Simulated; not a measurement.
C4H5BOS at 3 levels of theory: results, times and hardware

C4H5BOS (SMILES OB1C=CC=C1S) has 12 atoms, and is taken here as neutral and with spin multiplicity 1. A run at the CCSD(T)/def2-SVP level (127 basis functions) needed 67 s, on 2 threads of an Intel Xeon at 2.5 GHz (Skylake/Cascade Lake).

Neighbour distances include: C–S 1.74 Å, B–O 1.36 Å, C–C 1.37 to 1.49 Å, B–C 1.57 to 1.61 Å. Single points, run with an electronic-structure code. Each run used 2 threads of an Intel Xeon at 2.5 GHz (Skylake/Cascade Lake).

Method   Basis                       Energy (hartree)  Correlation energy (hartree)  Wall time  Notes
MP2      def2-TZVPP (298 functions)  −652.71543        −1.13161                      50 s       11 frozen orbitals
CCSD(T)  def2-SVP (127 functions)    −652.15973        −1.00118                      67 s       11 frozen orbitals

No ratio is drawn from the two times, since the runs differ in settings.

Another geometry was used too. Neighbour distances include: C–S 1.75 Å, B–O 1.33 Å, C–C 1.34 to 1.47 Å, B–C 1.57 to 1.60 Å. Single point, computed with an electronic-structure code. Settings: def2-SVP (127 functions); no search from other starts. r²SCAN-D4 took 6.3 s on 2 threads of an Intel Xeon at 2.5 GHz (Skylake/Cascade Lake). Result: energy −653.22830 hartree, HOMO–LUMO gap 1.90 eV.

The CCSD(T)/def2-SVP run was launched with:
    dft run input.yaml --threads 2 --pin off --max-ram 5220MiB --events-out events.jsonl --progress --plain --runs-dir runs

Each time is the wall time of a single run on a shared host, where other jobs can slow it. The program was a development build of December 2026, and later builds may differ in speed. Unless noted, its times include a search for a lower state from other starts. Results belong to these settings; their convergence is not shown here.
